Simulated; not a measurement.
# C4H5BSSe: results and run times by method

C4H5BSSe (SMILES Bc1c[se]cc1S) has 12 atoms, and is taken here as neutral and with spin multiplicity 1. A run at the CCSD(T)/def2-SVP level (145 basis functions) took 94 s, on 2 threads of an Intel Xeon at 2.5 GHz (Skylake/Cascade Lake).

Neighbour distances include: C–Se 1.85 to 1.88 Å, C–S 1.77 Å, C–C 1.37 to 1.46 Å, B–C 1.53 Å. Single points, run with an electronic-structure code. Each one ran with 2 threads of an Intel Xeon at 2.5 GHz (Skylake/Cascade Lake).

| Method | Basis | Energy (hartree) | Correlation energy (hartree) | Wall time | Notes |
| --- | --- | --- | --- | --- | --- |
| MP2 | def2-TZVPP (315 functions) | −2977.65581 | −1.18462 | 53 s | 19 frozen orbitals |
| CCSD(T) | def2-SVP (145 functions) | −2976.89613 | −1.05949 | 94 s | 19 frozen orbitals |

No ratio is drawn from the two times, since the runs differ in settings.

Another geometry was used too. Neighbour distances include: C–Se 1.84 to 1.86 Å, C–S 1.76 Å, C–C 1.36 to 1.44 Å, B–C 1.53 Å. Single point, computed with an electronic-structure code. Settings: def2-SVP (145 functions); no search from other starts. r²SCAN-D4 took 6.6 s on 2 threads of an Intel Xeon at 2.5 GHz (Skylake/Cascade Lake). Result: energy −2979.30315 hartree, HOMO–LUMO gap 2.65 eV.

The CCSD(T)/def2-SVP run was launched with `dft run input.yaml --threads 2 --pin off --max-ram 5220MiB --events-out events.jsonl --progress --plain --runs-dir runs`.

Times are wall-clock times, each measured once on a shared host, where other jobs can slow it. The times of the program are those of a development build of December 2026. Unless noted, its times include a search for a lower state from other starts. The results hold for the settings shown, and need not be converged.
